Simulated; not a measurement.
# Timings for BGeH3Cl2: PBE, CCSD(T) and more

BGeH3Cl2 has 7 atoms, and is taken here with a charge of −1 and with spin multiplicity 2. A run at the CCSD(T)/def2-SVP level (97 basis functions) took 64 s, on 1 thread of an Intel Xeon Platinum 8259CL (Cascade Lake).

Neighbour distances: B–Ge 2.05 Å, B–Cl 1.87 Å, Ge–H 1.57 to 1.59 Å. Single points, computed with an electronic-structure code. Settings: def2-SVP (97 functions); unrestricted. Each one ran with 1 thread of an Intel Xeon Platinum 8259CL (Cascade Lake).

| Method | Energy (hartree) | Correlation energy (hartree) | Wall time | Notes |
| --- | --- | --- | --- | --- |
| PBE | −3022.82822 | – | 6.0 s |  |
| HF | −3020.29299 | – | 5.1 s |  |
| B3LYP | −3023.64528 | – | 10 s |  |
| ωB97M-V | −3023.38746 | – | 35 s |  |
| MP2 | −3020.87742 | −0.58443 | 4.2 s | 20 frozen orbitals |
| CCSD(T) | −3020.93439 | −0.64140 | 64 s | 20 frozen orbitals |

No ratio to PBE is drawn for the higher levels, because of different settings or searches for a lower state. MP2 gives 91 % of the correlation energy of CCSD(T).

The CCSD(T) run was launched with `dft run in.yaml --threads 1 --pin off --max-ram 3480MiB --events-out events.jsonl --progress --plain --runs-dir runs`.

Each time is the wall time of a single run on a shared host, where other jobs can slow it. The program was a development build of December 2026, and later builds may differ in speed. Unless noted, its times include a search for a lower state from other starts. Results belong to these settings; their convergence is not shown here.
